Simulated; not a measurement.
# How long does r²SCAN take for GdCBr?

The system is a crystal of composition GdCBr. A relaxation of cell and atoms at the r²SCAN level (6 atoms, 10×10×4 k mesh) needed 3.6 min, on 8 threads of an Intel Xeon Platinum 8488C (Sapphire Rapids). Every run below took under five minutes.

Starting cell: 6 atoms, space group C2/m, edges of 4.037, 4.037 and 10.342 Å, angles of 98.8°, 98.8° and 57.2°, 23.25 Å³ per atom. Relaxations of cell and atoms, computed with an electronic-structure code. Further output: populations. Settings: a 10×10×4 k mesh; spin-polarised.

| Method | Basis | Relaxed volume (Å³/atom) | Gap (eV) | Net moment (μB) | Wall time | Hardware | Notes |
| --- | --- | --- | --- | --- | --- | --- | --- |
| PBE | PAW, 420 eV | 24.75 | none | 13.79 | 4.1 min | 8 threads, Intel Xeon Platinum 8259CL (Cascade Lake) |  |
| PBEsol | PAW, 420 eV | 22.33 | none | 13.79 | 2.8 min | 8 threads, Arm Neoverse V1 | also fields on a grid |
| r²SCAN | PAW, 500 eV | 23.01 | none | 14.10 | 3.6 min | 8 threads, Intel Xeon Platinum 8488C (Sapphire Rapids) |  |

No ratio to PBE is drawn for r²SCAN, since the runs differ in hardware and settings.

The r²SCAN run was launched with `dft run input.yaml --threads 8 --pin off --max-ram 14336MiB --backend cpu --events-out ev --progress --plain --runs-dir out`.

Each time is the wall time of a single run on a shared host, where other jobs can slow it. The times of the program are those of a development build of December 2026. Some runs may not have reached the lowest state. Results belong to these settings; their convergence is not shown here.
